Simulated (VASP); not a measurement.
# PuB2 at 2 levels of theory: results, times and hardware

The system is a crystal of composition PuB2. A run at the HSE06 level (3 atoms, 8×8×6 k mesh) needed 3.5 h in VASP, with 4 MPI ranks on an AMD EPYC 7R13 (Zen 3).

Cell: 3 atoms, space group P6/mmm, edges of 3.320, 3.320 and 4.065 Å, angles of 90°, 90° and 120°, 12.93 Å³ per atom. Single points with forces, stress, populations and fields on a grid, run with VASP 6.6.1. Settings: spin-polarised.

| Method | Basis | k mesh | Gap (eV) | Pressure (GPa) | Net moment (μB) | Wall time | Hardware | Notes |
| --- | --- | --- | --- | --- | --- | --- | --- | --- |
| PBE+U | PAW (B, Pu), 500 eV | 12×12×8 | none | −1.3 | 5.30 | 3.7 min | 1 MPI rank, AMD EPYC 7R13 (Zen 3) | U = 4 eV on Pu |
| HSE06 | PAW (B, Pu), 420 eV | 8×8×6 | none | −6.7 | 5.25 | 3.5 h | 4 MPI ranks, AMD EPYC 7R13 (Zen 3) |  |

No ratio is drawn from the two times, since the runs differ in hardware and settings. The time of HSE06 includes a first step with PBE, which took 26 s. A busy host probably lengthened the runs of PBE+U and HSE06.

Each step of the HSE06 run was launched with `mpirun -np 4 vasp_std > vasp.out`.

Each time is the wall time of a single run on a host shared with other jobs, which makes it rough. Some runs may not have reached the lowest state. Results belong to these settings; their convergence is not shown here.
